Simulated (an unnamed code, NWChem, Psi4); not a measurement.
# C3H8O2: results and run times by method

C3H8O2 has 13 atoms, and is taken here with a charge of +1 and with spin multiplicity 2. A run at the CCSD(T)/def2-SVP level (110 basis functions) finished in 5.9 min in the unnamed code, on 1 thread of an AMD EPYC 7R43 (Zen 3). Every run below took under ten minutes.

Neighbour distances: C–O 1.40 to 1.41 Å, C–C 1.51 Å, O–H 0.96 Å, C–H 1.09 to 1.10 Å. Single points, computed with the unnamed code. Settings: def2-SVP (110 functions); unrestricted. Hardware for each run: 1 thread of an AMD EPYC 7R43 (Zen 3).

| Method | Energy (hartree) | Correlation energy (hartree) | Wall time | Notes |
| --- | --- | --- | --- | --- |
| PBE | −268.68489 | – | 28 s |  |
| revPBE | −268.92696 | – | 30 s |  |
| r²SCAN | −268.84794 | – | 56 s |  |
| HF | −267.42205 | – | 17 s |  |
| B3LYP | −268.99554 | – | 43 s |  |
| PBE0 | −268.68707 | – | 43 s |  |
| ωB97M-V | −268.85575 | – | 5.8 min |  |
| B2PLYP | −268.70452 | – | 35 s | 5 frozen orbitals |
| MP2 | −268.17273 | −0.75068 | 16 s | 5 frozen orbitals |
| RPA@PBE | −268.65422 | −1.33107 | 83 s | 5 frozen orbitals |
| CCSD(T) | −268.25970 | −0.83766 | 5.9 min | 5 frozen orbitals |

No ratio to PBE is drawn for the higher levels, because of different settings or searches for a lower state. MP2 gives 90 % of the correlation energy of CCSD(T).

The geometry is the same as above. Single points, computed with Psi4 1.11. Settings: def2-SVP (110 functions); unrestricted.

| Method | Energy (hartree) | Correlation energy (hartree) | Notes |
| --- | --- | --- | --- |
| r²SCAN | −268.84795 | – | also forces |
| HF | −267.42205 | – | also forces |
| B3LYP | −268.99554 | – | also forces |
| B2PLYP | −268.70444 | – | 5 frozen orbitals; density fitting for correlation |
| MP2 | −268.17273 | −0.75068 | 5 frozen orbitals |
| MP3 | −268.22177 | −0.79973 | 5 frozen orbitals |

No ratio to r²SCAN is drawn for the higher levels, because of different hardware or settings or possibly different loads on the hosts.

The geometry is the same as above. Single points, computed with NWChem 7.3.0. Settings: def2-SVP (110 functions); unrestricted.

| Method | Energy (hartree) | Correlation energy (hartree) | Notes |
| --- | --- | --- | --- |
| HF | −267.42205 | – |  |
| ωB97X | −268.91214 | – |  |
| B2PLYP | −268.70452 | – | 5 frozen orbitals |
| MP2 | −268.17273 | −0.75068 | 5 frozen orbitals |

The CCSD(T) run was launched with `dft run job.yaml --threads 1 --pin off --max-ram 3480MiB --events-out events.jsonl --progress --plain --runs-dir runs`.

Times are wall-clock times, each measured once on a host shared with other jobs, which makes it rough. The times of the unnamed code are those of a development build of December 2026. Unless noted, its times include a search for a lower state from other starts. Results belong to these settings; their convergence is not shown here.
